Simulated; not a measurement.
# C5H6BPS: results and run times by method

C5H6BPS (SMILES Bc1pcccc1S) has 14 atoms, and is taken here as neutral and with spin multiplicity 1. A run at the CCSD(T)/def2-SVP level (150 basis functions) needed 86 s, on 2 threads of an Intel Xeon at 2.5 GHz (Skylake/Cascade Lake). Every run below took under five minutes.

Neighbour distances include: C–S 1.76 Å, C–P 1.73 to 1.76 Å, C–C 1.39 to 1.42 Å, B–C 1.53 Å. Single points, computed with an electronic-structure code. Each run used 2 threads of an Intel Xeon at 2.5 GHz (Skylake/Cascade Lake).
- MP2 (def2-TZVPP, 354 functions; 16 frozen orbitals): 58 s; energy −957.05836 hartree, correlation energy −1.21038 hartree
- CCSD(T) (def2-SVP, 150 functions; 16 frozen orbitals): 86 s; energy −956.44049 hartree, correlation energy −1.08533 hartree

No ratio is drawn from the two times, since the runs differ in settings.

Another geometry was used too. Neighbour distances include: C–S 1.77 Å, C–P 1.73 to 1.77 Å, C–C 1.38 to 1.40 Å, B–C 1.54 Å. Single point, computed with an electronic-structure code. Settings: def2-SVP (150 functions); no search from other starts. r²SCAN-D4 took 6.0 s on 2 threads of an Intel Xeon at 2.5 GHz (Skylake/Cascade Lake). Result: energy −957.93207 hartree, HOMO–LUMO gap 2.76 eV.

The CCSD(T)/def2-SVP run was launched with `dft run input.yaml --threads 2 --pin off --max-ram 5220MiB --events-out events.jsonl --progress --plain --runs-dir runs`.

Each time is the wall time of a single run on a host shared with other jobs, which makes it rough. The times of the program are those of a development build of December 2026. Unless noted, its times include a search for a lower state from other starts. Results belong to these settings; their convergence is not shown here.
